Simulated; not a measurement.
# Si2HCl2 at 2 levels of theory: results, times and hardware

Si2HCl2 (SMILES [Si][SiH](Cl)Cl) has 5 atoms, and is taken here as neutral and with spin multiplicity 2. A run at the r²SCAN-D4/def2-SVP level (77 basis functions) needed 2.5 s, on 1 thread of an Intel Xeon 6975P-C (Granite Rapids). Every run below took under ten seconds.

Neighbour distances: Si–Cl 2.09 to 2.15 Å, Si–Si 2.27 Å, Si–H 1.47 Å. Single points, computed with an electronic-structure code. Settings: unrestricted. Each one ran with 1 thread of an Intel Xeon 6975P-C (Granite Rapids).
- r²SCAN-D4 (def2-SVP, 77 functions; no search from other starts): 2.5 s; energy −1499.41261 hartree
- HF (STO-3G, 37 functions): 0.63 s; energy −1480.97501 hartree

No cost ratio is given, since the runs differ in settings.

The r²SCAN-D4/def2-SVP run was launched with `dft run input.yaml --threads 1 --pin off --max-ram 2610MiB --events-out events.jsonl --progress --plain --runs-dir runs`.

Times are wall-clock times, each measured once on a host shared with other jobs, which makes it rough. The program was a development build of December 2026, and later builds may differ in speed. Unless noted, its times include a search for a lower state from other starts. The results hold for the settings shown, and need not be converged.
